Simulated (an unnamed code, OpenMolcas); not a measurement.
# The cost of calculations on CHF2N

CHF2N (SMILES N=C(F)F) has 5 atoms, and is taken here as neutral and with spin multiplicity 1. A run at the CCSD(T)/def2-TZVPP level (138 basis functions) took 29 s in the unnamed code, on 2 threads of an Arm Neoverse N1.

Neighbour distances: C–F 1.30 to 1.32 Å, C–N 1.24 Å, N–H 1.01 Å. Single points, run with the unnamed code. Each run used 2 threads of an Arm Neoverse N1.

| Method | Basis | Energy (hartree) | Correlation energy (hartree) | HOMO–LUMO gap (eV) | Dipole (D) | Wall time | Notes |
| --- | --- | --- | --- | --- | --- | --- | --- |
| BLYP-D4 | def2-TZVPP (138 functions) | −293.22896 | – | 6.75 | – | 1.6 s |  |
| revPBE-D4 | def2-TZVPP (138 functions) | −293.17690 | – | 6.83 | – | 1.6 s |  |
| B97M-V | def2-TZVPP (138 functions) | −293.17818 | – | 7.84 | – | 7.0 s |  |
| r²SCAN-D4 | def2-TZVPP (138 functions) | −293.12861 | – | 7.47 | 1.45 | 4.2 s | also forces |
| HSE06-D4 | def2-TZVPP (138 functions) | −292.95255 | – | 8.89 | – | 2.2 s |  |
| PBE0-D4 | def2-TZVPP (138 functions) | −292.96500 | – | 9.69 | – | 1.9 s |  |
| r²SCAN0-D4 | def2-TZVPP (138 functions) | −293.08542 | – | 10.15 | – | 3.9 s |  |
| PBE-QIDH | def2-TZVPP (138 functions) | −292.92156 | – | – | – | 3.7 s | 4 frozen orbitals |
| MP2 | def2-QZVPP (258 functions) | −292.82158 | −0.91878 | – | – | 11 s | 4 frozen orbitals |
| RPA@PBE | def2-TZVPP (138 functions) | −293.11663 | −1.27637 | – | – | 3.4 s | 4 frozen orbitals |
| CCSD(T) | def2-TZVPP (138 functions) | −292.77327 | −0.88321 | – | – | 29 s | 4 frozen orbitals |

On like hardware and at like settings, PBE-QIDH/def2-TZVPP took about 2.2 times as long as BLYP-D4/def2-TZVPP, RPA@PBE/def2-TZVPP about 2.0 times and CCSD(T)/def2-TZVPP about 18 times. No ratio to BLYP-D4/def2-TZVPP is drawn for r²SCAN-D4/def2-TZVPP or MP2/def2-QZVPP, since the runs differ in settings.

Another geometry was used too. Neighbour distances: C–F 1.31 to 1.34 Å, C–N 1.23 Å, N–H 1.01 Å. Single points with forces, run with OpenMolcas 26.06. Each one ran with 1 thread of an Arm Neoverse V2.

| Method | Basis | Energy (hartree) | HOMO–LUMO gap (eV) | Dipole (D) |
| --- | --- | --- | --- | --- |
| BP86 | 6-311+G** (94 functions) | −293.22244 | 6.60 | 1.48 |
| HF | def2-SVP (61 functions) | −291.52597 | 18.16 | 1.67 |
| PBE0 | def2-SVP (61 functions) | −292.60994 | 9.58 | 1.51 |

The CCSD(T)/def2-TZVPP run was launched with `dft run in.yaml --threads 2 --pin off --events-out ev --progress --plain --max-ram 4352MiB`.

Each time is the wall time of a single run on a shared host, where other jobs can slow it. The times of the unnamed code are those of a development build of December 2026. Unless noted, its times include a search for a lower state from other starts. Results belong to these settings; their convergence is not shown here.
